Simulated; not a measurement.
# Timings for C6H5ClF2: HF and r²SCAN

C6H5ClF2 (SMILES FC1C2C3C1(F)CC23Cl) has 14 atoms, and is taken here as neutral and with spin multiplicity 1. A run at the r²SCAN-D4/def2-SVP level (155 basis functions) needed 2.6 s, on 4 threads of an Arm Neoverse V1. Every run below took under ten seconds.

Neighbour distances: C–Cl 1.73 Å, C–F 1.35 to 1.37 Å, C–C 1.50 to 1.56 Å, C–H 1.07 to 1.09 Å. Single points, computed with an electronic-structure code. Each run used 4 threads of an Arm Neoverse V1.

| Method | Basis | Energy (hartree) | Wall time | Notes |
| --- | --- | --- | --- | --- |
| r²SCAN-D4 | def2-SVP (155 functions) | −890.72203 | 2.6 s | no search from other starts |
| HF | STO-3G (54 functions) | −877.92348 | 0.28 s |  |

No cost ratio is given, since the runs differ in settings.

The r²SCAN-D4/def2-SVP run was launched with `dft run input.yaml --threads 4 --pin off --max-ram 7830MiB --events-out events.jsonl --progress --plain --runs-dir runs`.

Times are wall-clock times, each measured once on a host shared with other jobs, which makes it rough. The program was a development build of December 2026, and later builds may differ in speed. Unless noted, its times include a search for a lower state from other starts. Results belong to these settings; their convergence is not shown here.
